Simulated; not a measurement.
# What LC-ωPBE and ωB97M-V cost for SnClF2

SnClF2 has 4 atoms, and is taken here with a charge of +1 and with spin multiplicity 1. A run at the ωB97M-V/def2-TZVP level (149 basis functions) took 3.2 s, on 4 threads of an Intel Xeon Platinum 8488C (Sapphire Rapids). Every run below took under a minute.

Neighbour distances: Sn–Cl 2.90 Å, Sn–F 2.39 Å. The geometry need not be a minimum. Single point, run with an electronic-structure code. Settings: def2-TZVP (149 functions); core potential. ωB97M-V took 3.2 s on 4 threads of an Intel Xeon Platinum 8488C (Sapphire Rapids). Result: energy −873.68125 hartree.

Another geometry was used too. Neighbour distances: Sn–Cl 2.44 Å, Sn–F 2.01 Å. The geometry need not be a minimum. Single point, run with an electronic-structure code. Settings: ANO-RCC-VTZP (162 functions). LC-ωPBE took 38 s on 4 threads of an Intel Xeon Platinum 8488C (Sapphire Rapids). Result: energy −6836.92550 hartree.

The ωB97M-V/def2-TZVP run was launched with `dft run in.yaml --threads 4 --pin off --events-out ev --progress --plain --max-ram 10444MiB`.

Times are wall-clock times, each measured once on a shared host, where other jobs can slow it. The program was a development build of December 2026, and later builds may differ in speed. Unless noted, its times include a search for a lower state from other starts. The results hold for the settings shown, and need not be converged.
